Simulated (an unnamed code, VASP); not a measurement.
# LiGeN: results and run times by method

The system is a crystal of composition LiGeN. A relaxation of cell and atoms at the r²SCAN+rVV10 level (6 atoms, 6×6×6 k mesh) needed 29 min in VASP, with 1 MPI rank on an AMD EPYC (Zen 5).

Starting cell: 6 atoms, space group P4/mmm, edges of 4.269, 4.269 and 3.931 Å, angles of 90°, 11.94 Å³ per atom. Relaxation of cell and atoms, computed with VASP 6.6.1. Settings: plane waves to 830 eV with PAW (Ge_d, Li_sv, N); a 6×6×6 k mesh; no spin polarisation. r²SCAN+rVV10 took 29 min with 1 MPI rank on an AMD EPYC (Zen 5). Result: relaxed volume 11.82 Å³/atom, no gap.

The time of r²SCAN+rVV10 includes a first relaxation with PBE, which took 4.8 min.

Starting cell: 6 atoms, space group P4/nmm, edges of 3.369, 3.369 and 7.277 Å, angles of 90°, 13.77 Å³ per atom. Relaxation of cell and atoms, computed with the unnamed code. Further output: fields on a grid. Settings: plane waves to 420 eV with PAW; a 12×12×6 k mesh; no spin polarisation; PBE. Result: relaxed volume 13.96 Å³/atom, no gap.

Each step of the r²SCAN+rVV10 run was launched with `mpirun -np 1 vasp_std > vasp.out`.

Each time is the wall time of a single run on a host shared with other jobs, which makes it rough. Results belong to these settings; their convergence is not shown here.
